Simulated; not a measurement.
How long does PBE0 take for C3H5NSi?

C3H5NSi (SMILES C=C([SiH3])C#N) has 10 atoms, and is taken here as neutral and with spin multiplicity 3, which need not be its ground state. A run at the PBE0/def2-TZVPD level (236 basis functions) took 12 s, on 2 threads of an Arm Neoverse V2.

Neighbour distances include: Si–C 1.89 Å, C–N 1.16 Å, C–C 1.35 to 1.43 Å, Si–H 1.49 Å. Single point, run with an electronic-structure code. Settings: def2-TZVPD (236 functions); unrestricted. PBE0 took 12 s on 2 threads of an Arm Neoverse V2. Result: energy −461.13298 hartree.

Another geometry was used too. Neighbour distances include: Si–C 1.90 Å, C–N 1.15 Å, C–C 1.33 to 1.41 Å, Si–H 1.46 Å. Single point, run with an electronic-structure code. Settings: def2-SVP (99 functions); unrestricted; no search from other starts. r²SCAN-D4 took 4.2 s on 2 threads of an Arm Neoverse V2. Result: energy −461.04091 hartree.

The PBE0/def2-TZVPD run was launched with:
    dft run input.yaml --threads 2 --pin off --max-ram 5220MiB --events-out events.jsonl --progress --plain --runs-dir runs

Times are wall-clock times, each measured once on a shared host, where other jobs can slow it. The times of the program are those of a development build of December 2026. Unless noted, its times include a search for a lower state from other starts. The results hold for the settings shown, and need not be converged.
